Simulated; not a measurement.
# The cost of calculations on GeHCl

GeHCl has 3 atoms, and is taken here with a charge of +1 and with spin multiplicity 4, which need not be its ground state. A run at the CCSDTQ/cc-pVDZ level (50 basis functions) took 77 s, on one NVIDIA H100 GPU and 2 threads of an AMD EPYC 7R13 (Zen 3). Every run below took under five minutes.

Neighbour distances: Ge–Cl 2.15 Å, Ge–H 1.56 Å. Single points, computed with an electronic-structure code. Settings: unrestricted.

| Method | Basis | Energy (hartree) | Correlation energy (hartree) | Wall time | Hardware | Notes |
| --- | --- | --- | --- | --- | --- | --- |
| PBE | cc-pVDZ (50 functions) | −2536.77813 | – | 6.5 s | 1 thread, AMD EPYC 7R13 (Zen 3) |  |
| r²SCAN | cc-pVDZ (50 functions) | −2537.24172 | – | 35 s | 1 thread, AMD EPYC 7R13 (Zen 3) | also forces |
| HF | cc-pVDZ (50 functions) | −2534.99859 | – | 2.2 s | 1 thread, AMD EPYC 7R13 (Zen 3) |  |
| B3LYP | cc-pVDZ (50 functions) | −2537.34201 | – | 6.5 s | 1 thread, AMD EPYC 7R13 (Zen 3) |  |
| PBE0 | cc-pVDZ (50 functions) | −2536.87114 | – | 7.5 s | 1 thread, AMD EPYC 7R13 (Zen 3) | also forces |
| r²SCAN0 | cc-pVDZ (50 functions) | −2537.22377 | – | 19 s | 1 thread, AMD EPYC 7R13 (Zen 3) |  |
| B2PLYP | cc-pVDZ (50 functions) | −2536.72195 | – | 6.5 s | 1 thread, AMD EPYC 7R13 (Zen 3) | 19 frozen orbitals |
| RPA@PBE | cc-pVDZ (50 functions) | −2535.28733 | −0.32863 | 11 s | 1 thread, AMD EPYC 7R13 (Zen 3) | 19 frozen orbitals |
| CCSD(T) | cc-pVDZ (50 functions) | −2535.19277 | −0.19418 | 11 s | 1 thread, AMD EPYC 7R13 (Zen 3) | 19 frozen orbitals; also forces |
| CCSD(T) | cc-pVTZ (91 functions) | −2535.35389 | −0.26148 | 1.7 min | 1 thread, AMD EPYC 7R13 (Zen 3) | 19 frozen orbitals; also forces |
| CCSDT(Q) | cc-pVDZ (50 functions) | −2535.19387 | −0.19527 | 22 s | 1 thread, AMD EPYC 7R13 (Zen 3) | 19 frozen orbitals |
| CCSDTQ | cc-pVDZ (50 functions) | −2535.19389 | −0.19529 | 77 s | 1 × NVIDIA H100 + 2 threads, AMD EPYC 7R13 (Zen 3) | 19 frozen orbitals |

No ratio to PBE/cc-pVDZ is drawn for the higher levels, because of different hardware or settings or searches for a lower state. CCSDTQ/cc-pVDZ lies 1.12 millihartree below CCSD(T)/cc-pVDZ.

The CCSDTQ/cc-pVDZ run was launched with `dft run in.yaml --threads 2 --pin off --events-out ev --progress --plain --max-ram 23808MiB --backend cuda --devices 0, --max-vram 18GiB`.

Times are wall-clock times, each measured once on a shared host, where other jobs can slow it. Other jobs may have used the GPU too. The program was a development build of December 2026, and later builds may differ in speed. Unless noted, its times include a search for a lower state from other starts. Results belong to these settings; their convergence is not shown here.
